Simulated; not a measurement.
# How long does CCSDT(Q) take for GaAlO?

GaAlO has 3 atoms, and is taken here as neutral and with spin multiplicity 1. A run at the CCSDT(Q)/cc-pVTZ level (107 basis functions) needed 6.0 s, on one NVIDIA H100 GPU and 2 threads of an AMD EPYC 7R13 (Zen 3).

Neighbour distances: Ga–O 1.80 Å, Al–O 1.70 Å. Single points, computed with an electronic-structure code.

| Method | Basis | Energy (hartree) | Correlation energy (hartree) | HOMO–LUMO gap (eV) | Dipole (D) | Wall time | Hardware | Notes |
| --- | --- | --- | --- | --- | --- | --- | --- | --- |
| PBE | cc-pVDZ (59 functions) | −2242.05400 | – | 3.34 | – | 1.1 s | 1 thread, Arm Neoverse V2 |  |
| revPBE | cc-pVDZ (59 functions) | −2242.34045 | – | – | – | 1.1 s | 1 thread, Arm Neoverse V2 |  |
| r²SCAN | cc-pVDZ (59 functions) | −2242.47544 | – | – | 0.88 | 3.5 s | 1 thread, Arm Neoverse V2 | also forces |
| HF | def2-SVPD (85 functions) | −2239.74052 | – | 9.54 | – | 0.84 s | 1 thread, Arm Neoverse V2 | no search from other starts |
| B3LYP | cc-pVDZ (59 functions) | −2242.63328 | – | – | – | 1.7 s | 1 thread, Arm Neoverse V2 |  |
| HSE06 | cc-pVDZ (59 functions) | −2242.09904 | – | – | – | 1.9 s | 1 thread, Arm Neoverse V2 |  |
| ωB97M-V | cc-pVDZ (59 functions) | −2242.43567 | – | 8.70 | 0.69 | 9.0 s | 1 thread, Arm Neoverse V2 | also forces |
| B2PLYP | cc-pVDZ (59 functions) | −2241.97144 | – | – | – | 2.6 s | 1 thread, Arm Neoverse V2 | 20 frozen orbitals |
| RPA@PBE | cc-pVDZ (59 functions) | −2240.50373 | −0.45096 | – | – | 2.2 s | 1 thread, Arm Neoverse V2 | 20 frozen orbitals |
| CCSD(T) | cc-pVDZ (59 functions) | −2240.39689 | −0.30543 | – | – | 3.5 s | 1 thread, Arm Neoverse V2 | 20 frozen orbitals; also forces |
| CCSD(T) | cc-pVTZ (107 functions) | −2240.57404 | −0.37509 | – | – | 12 s | 1 thread, AMD EPYC 7R13 (Zen 3) | 20 frozen orbitals; also forces |
| BCCD(T) | cc-pVDZ (59 functions) | −2240.39720 | −0.30574 | – | – | 2.2 s | 1 thread, Arm Neoverse V2 | 20 frozen orbitals |
| CCSDT(Q) | cc-pVDZ (59 functions) | −2240.39863 | −0.30715 | – | – | 9.5 s | 1 thread, Arm Neoverse V2 | 20 frozen orbitals |
| CCSDT(Q) | cc-pVTZ (107 functions) | −2240.57530 | −0.37634 | – | – | 6.0 s | 1 × NVIDIA H100 + 2 threads, AMD EPYC 7R13 (Zen 3) | 20 frozen orbitals |

At the same numerical settings on the same kind of machine, RPA@PBE/cc-pVDZ took about 2.1 times as long as PBE/cc-pVDZ, BCCD(T)/cc-pVDZ about 2.1 times and CCSDT(Q)/cc-pVDZ about 8.8 times. No ratio to PBE/cc-pVDZ is drawn for some of the others, since the runs differ in hardware or settings. CCSDT(Q)/cc-pVTZ lies 1.26 millihartree below CCSD(T)/cc-pVTZ.

The CCSDT(Q)/cc-pVTZ run was launched with `dft run in.yaml --threads 2 --pin off --events-out ev --progress --plain --max-ram 24576MiB --backend cuda --devices 0, --max-vram 18GiB`.

Each time is the wall time of a single run on a host shared with other jobs, which makes it rough. Other jobs may have used the GPU too. The program was a development build of December 2026, and later builds may differ in speed. Unless noted, its times include a search for a lower state from other starts. Results belong to these settings; their convergence is not shown here.
